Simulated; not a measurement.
# The cost of calculations on C4H6Cl2N2Ni

C4H6Cl2N2Ni has 15 atoms, and is taken here with a charge of +1 and with spin multiplicity 2. A run at the B2GP-PLYP/def2-SVP level (181 basis functions) needed 1.8 min, on 4 threads of an Intel Xeon 6975P-C (Granite Rapids). Every run below took under five minutes.

Neighbour distances include: Ni–Cl 2.20 Å, Ni–N 1.84 Å, C–N 1.15 Å, C–C 1.45 Å. Single points, run with an electronic-structure code. Settings: unrestricted. Each run used 4 threads of an Intel Xeon 6975P-C (Granite Rapids).

| Method | Basis | Energy (hartree) | Wall time | Notes |
| --- | --- | --- | --- | --- |
| PBE-D4 | def2-TZVP (341 functions) | −2693.31566 | 9.0 s | no search from other starts; started from an earlier run |
| r²SCAN-D4 | def2-TZVP (341 functions) | −2694.01437 | 20 s | no search from other starts; started from an earlier run |
| PBE0-D4 | def2-TZVP (341 functions) | −2693.35365 | 52 s | no search from other starts |
| B2GP-PLYP | def2-SVP (181 functions) | −2692.21128 | 1.8 min | 21 frozen orbitals |

No ratio to PBE-D4/def2-TZVP is drawn for r²SCAN-D4/def2-TZVP, PBE0-D4/def2-TZVP or B2GP-PLYP/def2-SVP, because of different settings or a start from an earlier run. ⟨S²⟩ of the unrestricted determinant reaches 1.18, against 0.75 for a pure spin state.

The B2GP-PLYP/def2-SVP run was launched with `dft run in.yaml --threads 4 --pin off --events-out ev --progress --plain --max-ram 8704MiB`.

Times are wall-clock times, each measured once on a shared host, where other jobs can slow it. The times of the program are those of a development build of December 2026. Unless noted, its times include a search for a lower state from other starts. The results hold for the settings shown, and need not be converged.
